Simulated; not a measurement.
# How long does CCSD(T) take for CH2NSe?

CH2NSe (SMILES N[C]=[Se]) has 5 atoms, and is taken here as neutral and with spin multiplicity 2. A run at the CCSD(T)/def2-SVP level (70 basis functions) needed 11 s, on 1 thread of an Arm Neoverse V2.

Neighbour distances: C–Se 1.74 Å, C–N 1.31 Å, N–H 1.02 Å. Single points, run with an electronic-structure code. Settings: unrestricted. Each one ran with 1 thread of an Arm Neoverse V2.

| Method | Basis | Energy (hartree) | Correlation energy (hartree) | Wall time | Notes |
| --- | --- | --- | --- | --- | --- |
| MP2 | def2-TZVPP (138 functions) | −2493.91747 | −0.60908 | 5.7 s | 11 frozen orbitals |
| CCSD(T) | def2-SVP (70 functions) | −2493.44631 | −0.54556 | 11 s | 11 frozen orbitals |

No ratio is drawn from the two times, since the runs differ in settings.

Another geometry was used too. Neighbour distances: C–Se 1.74 Å, C–N 1.30 Å, N–H 1.01 to 1.02 Å. Single point, computed with an electronic-structure code. Settings: def2-SVP (70 functions); unrestricted; no search from other starts. r²SCAN-D4 took 2.8 s on 1 thread of an Arm Neoverse V2. Result: energy −2495.13485 hartree.

The CCSD(T)/def2-SVP run was launched with `dft run input.yaml --threads 1 --pin off --max-ram 2610MiB --events-out events.jsonl --progress --plain --runs-dir runs`.

Each time is the wall time of a single run on a shared host, where other jobs can slow it. The program was a development build of December 2026, and later builds may differ in speed. Unless noted, its times include a search for a lower state from other starts. The results hold for the settings shown, and need not be converged.
